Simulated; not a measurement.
CH2OSSi: results and run times by method

CH2OSSi has 6 atoms, and is taken here as neutral and with spin multiplicity 1. A run at the CCSD(T)/def2-TZVPP level (174 basis functions) took 39 s, on 2 threads of an Arm Neoverse V2. Every run below took under a minute.

Neighbour distances include: Si–S 2.16 Å, Si–C 1.71 Å, C–O 1.27 Å, S–H 1.34 Å. Single points, run with an electronic-structure code. Settings: def2-TZVPP (174 functions). Hardware for each run: 2 threads of an Arm Neoverse V2.

Method     Energy (hartree)  Correlation energy (hartree)  HOMO–LUMO gap (eV)  Wall time  Notes
PBE-D4     −801.76289        –                             –                   1.8 s
r²SCAN-D4  −802.08272        –                             –                   3.9 s
B3LYP-D4   −802.23980        –                             –                   2.6 s
PBE0-D4    −801.80950        –                             3.48                2.4 s
ωB97M-V    −802.11750        –                             –                   9.0 s
CCSD(T)    −801.05721        −0.73289                      –                   39 s       12 frozen orbitals

On like hardware and at like settings, r²SCAN-D4 took about 2.2 times as long as PBE-D4, ωB97M-V about 5.1 times and CCSD(T) about 22 times.

The CCSD(T) run was launched with:
    dft run in.yaml --threads 2 --pin off --events-out ev --progress --plain --max-ram 4352MiB

Times are wall-clock times, each measured once on a shared host, where other jobs can slow it. The times of the program are those of a development build of December 2026. Unless noted, its times include a search for a lower state from other starts. Results belong to these settings; their convergence is not shown here.
